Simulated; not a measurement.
# C3HF2 at 2 levels of theory: results, times and hardware

C3HF2 (SMILES FC1=[C-]C1F) has 6 atoms, and is taken here with a charge of −1 and with spin multiplicity 1. A run at the r²SCAN-D4/def2-SVPD level (114 basis functions) finished in 1.5 s, on 2 threads of an Arm Neoverse V1. Every run below took under ten seconds.

Neighbour distances: C–F 1.39 to 1.47 Å, C–C 1.33 to 1.57 Å, C–H 1.09 Å. Single points, computed with an electronic-structure code. Each one ran with 2 threads of an Arm Neoverse V1.

| Method | Basis | Energy (hartree) | Wall time | Notes |
| --- | --- | --- | --- | --- |
| r²SCAN-D4 | def2-SVPD (114 functions) | −314.12427 | 1.5 s | no search from other starts |
| HF | STO-3G (26 functions) | −308.55472 | 0.10 s |  |

No ratio is drawn from the two times, since the runs differ in settings.

The r²SCAN-D4/def2-SVPD run was launched with `dft run input.yaml --threads 2 --pin off --max-ram 4350MiB --events-out events.jsonl --progress --plain --runs-dir runs`.

Each time is the wall time of a single run on a shared host, where other jobs can slow it. The times of the program are those of a development build of December 2026. Unless noted, its times include a search for a lower state from other starts. Results belong to these settings; their convergence is not shown here.
